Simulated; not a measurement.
# C3H10GeOS: results and run times by method

C3H10GeOS (SMILES SCCC[O][GeH3]) has 16 atoms, and is taken here as neutral and with spin multiplicity 1. A run at the CCSD(T)/def2-SVP level (156 basis functions) took 47 s, on 4 threads of an Arm Neoverse V1. Every run below took under a minute.

Neighbour distances include: Ge–O 1.79 Å, C–S 1.83 Å, C–O 1.42 Å, C–C 1.52 Å. Single points, computed with an electronic-structure code. Hardware for each run: 4 threads of an Arm Neoverse V1.

| Method | Basis | Energy (hartree) | Correlation energy (hartree) | Wall time | Notes |
| --- | --- | --- | --- | --- | --- |
| MP2 | def2-TZVPP (354 functions) | −2668.47958 | −1.20152 | 11 s | 18 frozen orbitals |
| CCSD(T) | def2-SVP (156 functions) | −2667.73111 | −1.07843 | 47 s | 18 frozen orbitals |

No cost ratio is given, since the runs differ in settings.

Another geometry was used too. Neighbour distances include: Ge–O 1.75 Å, C–S 1.82 Å, C–O 1.41 Å, C–C 1.52 to 1.53 Å. Single point, computed with an electronic-structure code. Settings: def2-SVP (156 functions); no search from other starts. r²SCAN-D4 took 2.3 s on 4 threads of an Arm Neoverse V1. Result: energy −2670.07357 hartree.

The CCSD(T)/def2-SVP run was launched with `dft run input.yaml --threads 4 --pin off --max-ram 7830MiB --events-out events.jsonl --progress --plain --runs-dir runs`.

Times are wall-clock times, each measured once on a host shared with other jobs, which makes it rough. The program was a development build of December 2026, and later builds may differ in speed. Unless noted, its times include a search for a lower state from other starts. The results hold for the settings shown, and need not be converged.
